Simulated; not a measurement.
# How long does CCSDT(Q) take for AsF2?

AsF2 has 3 atoms, and is taken here as neutral and with spin multiplicity 4, which need not be its ground state. A run at the CCSDT(Q)/cc-pVTZ level (103 basis functions) needed 3.3 min, on one NVIDIA H100 GPU and 2 threads of an AMD EPYC 7R13 (Zen 3).

Neighbour distances: As–F 1.73 Å. Single points, computed with an electronic-structure code. Settings: cc-pVTZ (103 functions); unrestricted.

| Method | Energy (hartree) | Correlation energy (hartree) | Wall time | Hardware | Notes |
| --- | --- | --- | --- | --- | --- |
| PBE | −2434.95435 | – | 4.4 s | 1 × NVIDIA H100 + 2 threads, AMD EPYC 7R13 (Zen 3) |  |
| revPBE | −2435.23034 | – | 3.6 s | 1 × NVIDIA H100 + 2 threads, AMD EPYC 7R13 (Zen 3) |  |
| r²SCAN | −2435.38582 | – | 2.5 s | 1 × NVIDIA H100 + 2 threads, AMD EPYC 7R13 (Zen 3) |  |
| HF | −2433.01406 | – | 2.5 s | 1 thread, AMD EPYC 7R13 (Zen 3) |  |
| B3LYP | −2435.50430 | – | 2.0 s | 1 × NVIDIA H100 + 2 threads, AMD EPYC 7R13 (Zen 3) |  |
| PBE0 | −2435.00797 | – | 1.9 s | 1 × NVIDIA H100 + 2 threads, AMD EPYC 7R13 (Zen 3) |  |
| ωB97M-V | −2435.29200 | – | 2.5 s | 1 × NVIDIA H100 + 2 threads, AMD EPYC 7R13 (Zen 3) |  |
| B2PLYP | −2434.95114 | – | 3.9 s | 1 × NVIDIA H100 + 2 threads, AMD EPYC 7R13 (Zen 3) | 16 frozen orbitals |
| RPA@PBE | −2433.88991 | −0.94500 | 4.6 s | 1 × NVIDIA H100 + 2 threads, AMD EPYC 7R13 (Zen 3) | 16 frozen orbitals |
| CCSD(T) | −2433.63754 | −0.62345 | 7.0 s | 1 × NVIDIA H100 + 2 threads, AMD EPYC 7R13 (Zen 3) | 16 frozen orbitals |
| CCSDT(Q) | −2433.63963 | −0.62552 | 3.3 min | 1 × NVIDIA H100 + 2 threads, AMD EPYC 7R13 (Zen 3) | 16 frozen orbitals |

No ratio to PBE is drawn for the higher levels, because of searches for a lower state. CCSDT(Q) lies 2.09 millihartree below CCSD(T).

Another geometry was used too. Neighbour distances: As–F 1.80 Å. Single points, computed with an electronic-structure code. Each one ran with 1 thread of an Arm Neoverse V2.

| Method | Basis | Energy (hartree) | Correlation energy (hartree) | Wall time | Notes |
| --- | --- | --- | --- | --- | --- |
| PBE | cc-pVDZ (55 functions) | −2434.89742 | – | 1.3 s | unrestricted |
| MP2 | STO-3G (28 functions) | −2405.26713 | −0.03599 | 0.90 s | 16 frozen orbitals; unrestricted; also forces |
| SC-NEVPT2(3,7) | cc-pVDZ (55 functions) | −2433.40918 | – | 5.5 s | frozen core; restricted open-shell; no search from other starts; also forces |

No ratio to PBE/cc-pVDZ is drawn for MP2/STO-3G or SC-NEVPT2(3,7)/cc-pVDZ, since the runs differ in settings.

The CCSDT(Q)/cc-pVTZ run was launched with `dft run in.yaml --threads 2 --pin off --events-out ev --progress --plain --max-ram 24576MiB --backend cuda --devices 0, --max-vram 18GiB`.

Each time is the wall time of a single run on a shared host, where other jobs can slow it. Other jobs may have used the GPU too. The times of the program are those of a development build of December 2026. Unless noted, its times include a search for a lower state from other starts. Results belong to these settings; their convergence is not shown here.
